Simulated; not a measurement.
# SO6I2: results and run times by method

The system is a crystal of composition SO6I2. A run at the HSE06 level (18 atoms, 4×4×2 k mesh) took 85 s, on one NVIDIA H100 GPU and 4 threads of an AMD EPYC 7R13 (Zen 3). Every run below took under five minutes.

Cell: 18 atoms, space group C2/c, edges of 7.952, 7.952 and 9.828 Å, angles of 123.4°, 123.4° and 34.2°, 15.87 Å³ per atom. Single points with forces, stress and bands on a path, computed with an electronic-structure code. Settings: no spin polarisation. Each run used one NVIDIA H100 GPU and 4 threads of an AMD EPYC 7R13 (Zen 3).

| Method | Basis | k mesh | Gap (eV) | Pressure (GPa) | Largest force (eV/Å) | Wall time | Notes |
| --- | --- | --- | --- | --- | --- | --- | --- |
| PBE | PAW, 420 eV | 6×6×4 | 1.90 | 5.3 | 0.629 | 7.0 s |  |
| r²SCAN | PAW, 500 eV | 6×6×4 | 2.23 | 1.0 | 0.066 | 8.4 s |  |
| HSE06 | PAW, 420 eV | 4×4×2 | 3.09 | −0.9 | 0.508 | 85 s | also fields on a grid |
| PBE0 | PAW, 420 eV | 4×4×2 | 3.82 | −1.1 | 0.520 | 61 s |  |

No ratio to PBE is drawn for r²SCAN, HSE06 or PBE0, since the runs differ in settings. A busy host probably lengthened these runs.

Starting cell: 18 atoms, space group C2/c, edges of 8.012, 8.012 and 9.990 Å, angles of 122°, 122° and 34.3°, 16.68 Å³ per atom. Relaxation of cell and atoms, run with an electronic-structure code. Further output: fields on a grid. Settings: plane waves to 500 eV with PAW; a 6×6×4 k mesh; no spin polarisation. r²SCAN+rVV10 took 54 s on one NVIDIA H100 GPU and 4 threads of an AMD EPYC 7R13 (Zen 3). Result: relaxed volume 15.87 Å³/atom, gap 2.22 eV.

A busy host probably lengthened the run of r²SCAN+rVV10.

Each time is the wall time of a single run on a shared host, where other jobs can slow it. Other jobs may have used the GPU too. The times of the program are those of a development build of December 2026. Gaps are read on the k mesh, which can miss the band edges. Results belong to these settings; their convergence is not shown here.
